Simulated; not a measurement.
# B33P31: results and run times by method

The system is a supercell of composition B33P31 with a charge of −2 per cell. A run at the HSE06 level (64 atoms, 1×1×1 shifted k mesh) finished in 82 s, on 7 threads of an Arm Neoverse V2. Every run below took under five minutes.

Cell: 64 atoms, edges of 9.040 Å, angles of 90°, 11.54 Å³ per atom. Single point with forces, populations and analysis of states, run with an electronic-structure code. Settings: plane waves to 420 eV with PAW; a 1×1×1 shifted k mesh; no spin polarisation; symmetry off. HSE06 took 82 s on 7 threads of an Arm Neoverse V2. Result: largest force 0.082 eV/Å.

At one k point in this cell, the results of HSE06 may be off.

Starting cell: 64 atoms, edges of 9.040 Å, angles of 90°, 11.54 Å³ per atom. Its atoms' positions may differ from those above. Relaxation of the atoms, computed with an electronic-structure code. Further output: populations. Settings: plane waves to 420 eV with PAW; a 1×1×1 shifted k mesh; no spin polarisation; symmetry off. PBEsol took 18 s on 7 threads of an Arm Neoverse V2. Result: gap 1.65 eV.

The HSE06 run was launched with `dft run in.yaml --threads 7 --pin off --max-ram 13300MiB --runs-dir r --events-out ev --progress --plain`.

Times are wall-clock times, each measured once on a host shared with other jobs, which makes it rough. The times of the program are those of a development build of December 2026. Gaps lie between the cell's highest filled and lowest empty level on the k mesh. The results hold for the settings shown, and need not be converged.
